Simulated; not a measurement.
What HF and r²SCAN cost for Ge2ClF3

Ge2ClF3 has 6 atoms, and is taken here as neutral and with spin multiplicity 1. A run at the r²SCAN-D4/def2-SVP level (124 basis functions) finished in 1.2 s, on 2 threads of an Intel Xeon 6975P-C (Granite Rapids). Every run below took under ten seconds.

Neighbour distances: Ge–Cl 2.10 Å, Ge–F 1.80 to 2.15 Å. No bond of normal length joins GeCl and GeF3, which come within 2.22 Å. Single points, computed with an electronic-structure code. Each run used 2 threads of an Intel Xeon 6975P-C (Granite Rapids).

Method     Basis                     Energy (hartree)  HOMO–LUMO gap (eV)  Wall time  Notes
r²SCAN-D4  def2-SVP (124 functions)  −4912.83318       4.44                1.2 s      no search from other starts
HF         STO-3G (60 functions)     −4852.20658       –                   0.32 s

No cost ratio is given, since the runs differ in settings.

The r²SCAN-D4/def2-SVP run was launched with:
    dft run input.yaml --threads 2 --pin off --max-ram 4350MiB --events-out events.jsonl --progress --plain --runs-dir runs

Times are wall-clock times, each measured once on a shared host, where other jobs can slow it. The program was a development build of December 2026, and later builds may differ in speed. Unless noted, its times include a search for a lower state from other starts. Results belong to these settings; their convergence is not shown here.
